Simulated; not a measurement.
# Ba6Hf8Sb2O24 at 2 levels of theory: results, times and hardware

The system is a supercell of composition Ba6Hf8Sb2O24. A run at the HSE06 level (40 atoms, 1×1×1 shifted k mesh) needed 15 s, on one NVIDIA GB200 GPU and 8 threads of an Arm Neoverse V2. Every run below took under a minute.

Cell: 40 atoms, edges of 8.315 Å, angles of 90°, 14.37 Å³ per atom. Single point with forces, populations and analysis of states, run with an electronic-structure code. Settings: plane waves to 420 eV with PAW; a 1×1×1 shifted k mesh; no spin polarisation; symmetry off. HSE06 took 15 s on one NVIDIA GB200 GPU and 8 threads of an Arm Neoverse V2. Result: gap 0.60 eV, largest force 0.279 eV/Å.

At one k point in this cell, the results of HSE06 may be off.

Starting cell: 40 atoms, edges of 8.315 Å, angles of 90°, 14.37 Å³ per atom. Its atoms' positions may differ from those above. Relaxation of the atoms, run with an electronic-structure code. Further output: populations. Settings: plane waves to 420 eV with PAW; a 1×1×1 shifted k mesh; no spin polarisation; symmetry off. PBEsol took 17 s on one NVIDIA GB200 GPU and 8 threads of an Arm Neoverse V2. Result: gap 1.62 eV.

The HSE06 run was launched with `dft run in.yaml --threads 8 --pin off --max-ram 118750MiB --runs-dir r --events-out ev --progress --plain --backend cuda --devices 0, --max-vram 170GiB`.

Times are wall-clock times, each measured once on a shared host, where other jobs can slow it. Other jobs may have used the GPU too. The program was a development build of December 2026, and later builds may differ in speed. Gaps lie between the cell's highest filled and lowest empty level on the k mesh. The 1×1×1 mesh is coarse, and a denser one would cost more. Results belong to these settings; their convergence is not shown here.
